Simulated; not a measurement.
# CF2Si2 at 2 levels of theory: results, times and hardware

CF2Si2 (SMILES F[Si]1=C=[Si]1F) has 5 atoms, and is taken here as neutral and with spin multiplicity 3, which need not be its ground state. A run at the CCSD(T)/def2-SVP level (78 basis functions) finished in 8.7 s, on 1 thread of an Intel Xeon 6975P-C (Granite Rapids). Every run below took under a minute.

Neighbour distances: Si–Si 2.58 Å, Si–F 1.62 Å, Si–C 1.75 Å. Single points, computed with an electronic-structure code. Settings: unrestricted. Each one ran with 1 thread of an Intel Xeon 6975P-C (Granite Rapids).

| Method | Basis | Energy (hartree) | Correlation energy (hartree) | Wall time | Notes |
| --- | --- | --- | --- | --- | --- |
| MP2 | def2-TZVPP (177 functions) | −815.52038 | −0.82372 | 15 s | 13 frozen orbitals |
| CCSD(T) | def2-SVP (78 functions) | −814.85502 | −0.68147 | 8.7 s | 13 frozen orbitals |

No ratio is drawn from the two times, since the runs differ in settings.

The CCSD(T)/def2-SVP run was launched with `dft run input.yaml --threads 1 --pin off --max-ram 2610MiB --events-out events.jsonl --progress --plain --runs-dir runs`.

Times are wall-clock times, each measured once on a host shared with other jobs, which makes it rough. The times of the program are those of a development build of December 2026. Unless noted, its times include a search for a lower state from other starts. Results belong to these settings; their convergence is not shown here.
